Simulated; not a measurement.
# SiH4SCl2: results and run times by method

SiH4SCl2 has 8 atoms, and is taken here as neutral and with spin multiplicity 1. A geometry optimisation at the BHLYP-D4/def2-SVP level (92 basis functions) needed 95 s, on 2 threads of an Arm Neoverse V1.

Neighbour distances at the start: Si–Cl 2.05 to 2.06 Å, S–H 1.34 to 1.37 Å, Si–H 1.46 to 1.47 Å. No bond of normal length joins SiH2Cl2 and H2S, which come within 1.87 Å. Geometry optimisation, run with an electronic-structure code. Settings: def2-SVP (92 functions). BHLYP-D4 took 95 s on 2 threads of an Arm Neoverse V1. Result: energy −1610.07845 hartree, dipole 1.23 D.

Neighbour distances at the start: Si–Cl 2.05 Å, S–H 1.33 to 1.36 Å, Si–H 1.46 Å. No bond of normal length joins SiH2Cl2 and H2S, which come within 1.88 Å. Geometry optimisation, run with an electronic-structure code. Settings: 6-31G* (84 functions). HF took 41 s on 1 thread of an Intel Xeon 6975P-C (Granite Rapids). Result: energy −1607.80915 hartree, dipole 2.45 D.

The BHLYP-D4/def2-SVP run was launched with `dft run input.yaml --threads 2 --pin off --max-ram 3072MiB --backend cpu --events-out ev --progress --plain --runs-dir out`.

Times are wall-clock times, each measured once on a host shared with other jobs, which makes it rough. The program was a development build of December 2026, and later builds may differ in speed. Unless noted, its times include a search for a lower state from other starts. Results belong to these settings; their convergence is not shown here.
